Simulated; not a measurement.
# The cost of calculations on C3H10BNO2

C3H10BNO2 (SMILES CCN(C)B(O)O) has 17 atoms, and is taken here as neutral and with spin multiplicity 1. A run at the CCSD(T)/def2-SVP level (148 basis functions) needed 42 s, on 4 threads of an Arm Neoverse V1. Every run below took under a minute.

Neighbour distances include: C–N 1.45 Å, B–O 1.37 to 1.38 Å, C–C 1.53 Å, B–N 1.42 Å. Single points, computed with an electronic-structure code. Hardware for each run: 4 threads of an Arm Neoverse V1.
- MP2 (def2-TZVPP, 357 functions; 7 frozen orbitals): 9.9 s; energy −349.89027 hartree, correlation energy −1.31437 hartree
- CCSD(T) (def2-SVP, 148 functions; 7 frozen orbitals): 42 s; energy −349.32287 hartree, correlation energy −1.14854 hartree

No ratio is drawn from the two times, since the runs differ in settings.

Another geometry was used too. Neighbour distances include: C–N 1.45 Å, B–O 1.37 Å, C–C 1.53 Å, B–N 1.41 Å. Single point, computed with an electronic-structure code. Settings: def2-SVP (148 functions); no search from other starts. r²SCAN-D4 took 2.0 s on 4 threads of an Arm Neoverse V1. Result: energy −350.07416 hartree.

The CCSD(T)/def2-SVP run was launched with `dft run input.yaml --threads 4 --pin off --max-ram 7830MiB --events-out events.jsonl --progress --plain --runs-dir runs`.

Times are wall-clock times, each measured once on a shared host, where other jobs can slow it. The program was a development build of December 2026, and later builds may differ in speed. Unless noted, its times include a search for a lower state from other starts. The results hold for the settings shown, and need not be converged.
